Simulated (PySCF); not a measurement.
# Timings for B2PH5F: PBE, CCSD(T) and more

B2PH5F (SMILES BP[BH2-]F) has 9 atoms, and is taken here with a charge of −1 and with spin multiplicity 1. A run at the CCSD(T)/def2-SVPD level (127 basis functions) took 2.5 min in PySCF, on 1 thread of an Arm Neoverse V2. Every run below took under five minutes.

Neighbour distances: B–P 1.81 to 2.04 Å, B–F 1.41 Å, P–H 1.39 Å, B–H 1.18 to 1.21 Å. Single points, run with PySCF 2.14.0.

| Method | Basis | Energy (hartree) | Correlation energy (hartree) | HOMO–LUMO gap (eV) | Wall time | Hardware | Notes |
| --- | --- | --- | --- | --- | --- | --- | --- |
| PBE | def2-TZVP (160 functions) | −493.70467 | – | 3.10 | 75 s | 1 thread, Arm Neoverse V2 | also forces |
| r²SCAN | cc-pVDZ (85 functions) | −493.86945 | – | 3.57 | 29 s | 1 thread, Arm Neoverse V1 |  |
| HF | def2-SVP (85 functions) | −492.27599 | – | 10.53 | 3.9 s | 1 thread, Arm Neoverse V2 | also forces |
| B3LYP | 6-31G* (74 functions) | −493.97610 | – | 4.80 | 21 s | 1 thread, Arm Neoverse V2 | Cartesian functions; also forces |
| PBE0 | def2-SVP (85 functions) | −493.44907 | – | 5.03 | 23 s | 1 thread, Arm Neoverse V2 | also forces |
| CCSD(T) | def2-SVPD (127 functions) | −492.89393 | −0.60332 | – | 2.5 min | 1 thread, Arm Neoverse V2 | 8 frozen orbitals |

On like hardware and at like settings, PBE0/def2-SVP took about 6.0 times as long as HF/def2-SVP. No ratio to HF/def2-SVP is drawn for B3LYP/6-31G* or CCSD(T)/def2-SVPD, since the runs differ in settings.

The CCSD(T)/def2-SVPD run was launched with `OMP_NUM_THREADS=1 python input.py`.

Times are wall-clock times, each measured once on a host shared with other jobs, which makes it rough. Results belong to these settings; their convergence is not shown here.
